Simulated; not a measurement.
# C3H2FO at 2 levels of theory: results, times and hardware

C3H2FO (SMILES O=CC=[C-]F) has 7 atoms, and is taken here with a charge of −1 and with spin multiplicity 1. A run at the r²SCAN-D4/def2-SVPD level (122 basis functions) took 2.8 s, on 2 threads of an Intel Xeon at 2.5 GHz (Skylake/Cascade Lake).

Neighbour distances: C–F 1.44 Å, C–O 1.23 Å, C–C 1.37 to 1.41 Å, C–H 1.10 to 1.12 Å. Single points, computed with an electronic-structure code. Each run used 2 threads of an Intel Xeon at 2.5 GHz (Skylake/Cascade Lake).

| Method | Basis | Energy (hartree) | HOMO–LUMO gap (eV) | Wall time | Notes |
| --- | --- | --- | --- | --- | --- |
| r²SCAN-D4 | def2-SVPD (122 functions) | −290.20007 | 3.07 | 2.8 s | no search from other starts |
| HF | STO-3G (27 functions) | −284.99380 | – | 0.33 s |  |

No ratio is drawn from the two times, since the runs differ in settings. The highest filled level lies above zero in at least one run, where the extra charge is then held only by the finite basis.

The r²SCAN-D4/def2-SVPD run was launched with `dft run input.yaml --threads 2 --pin off --max-ram 4350MiB --events-out events.jsonl --progress --plain --runs-dir runs`.

Times are wall-clock times, each measured once on a shared host, where other jobs can slow it. The times of the program are those of a development build of December 2026. Unless noted, its times include a search for a lower state from other starts. The results hold for the settings shown, and need not be converged.
